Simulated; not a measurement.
How long does r²SCAN take for K3Ag2F7?

The system is a periodic cell of composition K3Ag2F7. A run at the r²SCAN level (24 atoms, 6×6×6 k mesh) needed 5.1 min, on 2 threads of an Arm Neoverse V2.

Starting cell: 24 atoms, space group Ccce, edges of 10.878, 10.878 and 6.213 Å, angles of 90°, 90° and 146.1°, 17.08 Å³ per atom. Relaxation of the atoms, run with an electronic-structure code. Further output: populations and field gradients. Settings: plane waves to 420 eV with PAW; a 6×6×6 k mesh; no spin polarisation. PBE took 15 min on 2 threads of an Arm Neoverse V2. Result: no gap.

Cell: 24 atoms, space group Ccce, edges of 10.878, 10.878 and 6.213 Å, angles of 90°, 90° and 146.1°, 17.08 Å³ per atom. Single point with forces, stress, populations and field gradients, computed with an electronic-structure code. Settings: plane waves to 500 eV with PAW; a 6×6×6 k mesh; no spin polarisation. r²SCAN took 5.1 min on 2 threads of an Arm Neoverse V2. Result: no gap, pressure −0.6 GPa, largest force 0.203 eV/Å.

The r²SCAN run was launched with:
    dft run input.yaml --threads 2 --pin off --max-ram 5120MiB --backend cpu --events-out ev --progress --plain --runs-dir out

Times are wall-clock times, each measured once on a host shared with other jobs, which makes it rough. The times of the program are those of a development build of December 2026. Results belong to these settings; their convergence is not shown here.
